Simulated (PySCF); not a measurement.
# The cost of calculations on C3H3Cl3

C3H3Cl3 (SMILES C=CC(Cl)(Cl)Cl) has 9 atoms, and is taken here as neutral and with spin multiplicity 1. An NMR calculation at the B3LYP/pcSseg-2 level (279 basis functions) finished in 33 s in PySCF, on 1 thread of an Arm Neoverse V1. Every run below took under a minute.

Neighbour distances: C–Cl 1.77 to 1.79 Å, C–C 1.33 to 1.50 Å, C–H 1.09 Å. NMR calculations, run with PySCF 2.14.0 (with in-house routines). Settings: pcSseg-2 (279 functions); density fitting. Each one ran with 1 thread of an Arm Neoverse V1.
- B97-D: 45 s; mean C shielding 47.2 ppm, mean H shielding 25.51 ppm, HOMO–LUMO gap 5.03 eV
- PBE: 46 s; mean C shielding 44.3 ppm, mean H shielding 25.22 ppm, HOMO–LUMO gap 4.98 eV
- B3LYP: 33 s; mean C shielding 44.4 ppm, mean H shielding 25.45 ppm, HOMO–LUMO gap 6.73 eV
- PBE0: 33 s; mean C shielding 50.7 ppm, mean H shielding 25.23 ppm, HOMO–LUMO gap 7.21 eV
- mPW1PW91: 33 s; mean C shielding 49.9 ppm, mean H shielding 25.29 ppm, HOMO–LUMO gap 7.22 eV

At the same numerical settings on the same kind of machine, PBE0 took about 0.72 times as long as B97-D. A ratio under one can come from fewer iterations or a quieter host.

Times are wall-clock times, each measured once on a shared host, where other jobs can slow it. The results hold for the settings shown, and need not be converged.
